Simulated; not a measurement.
# CH2F2SSi: results and run times by method

CH2F2SSi has 7 atoms, and is taken here with a charge of −1 and with spin multiplicity 2. A run at the PBE-QIDH/def2-mTZVPP level (131 basis functions) finished in 13 s, on 2 threads of an Intel Xeon Platinum 8559C (Emerald Rapids). Every run below took under a minute.

Neighbour distances include: Si–S 2.04 Å, Si–F 1.58 Å, C–S 1.93 Å, Si–C 1.80 Å. Single points, computed with an electronic-structure code. Each run used 2 threads of an Intel Xeon Platinum 8559C (Emerald Rapids).

| Method | Basis | Energy (hartree) | Wall time | Notes |
| --- | --- | --- | --- | --- |
| B97 | 6-31G (57 functions) | −926.37155 | 3.1 s | restricted open-shell; density fitting |
| PBE-QIDH | def2-mTZVPP (131 functions) | −926.12264 | 13 s | 13 frozen orbitals; unrestricted; also forces |

No cost ratio is given, since the runs differ in settings.

The PBE-QIDH/def2-mTZVPP run was launched with `dft run in.yaml --threads 2 --pin off --events-out ev --progress --plain --max-ram 4352MiB`.

Times are wall-clock times, each measured once on a host shared with other jobs, which makes it rough. The program was a development build of December 2026, and later builds may differ in speed. Unless noted, its times include a search for a lower state from other starts. Results belong to these settings; their convergence is not shown here.
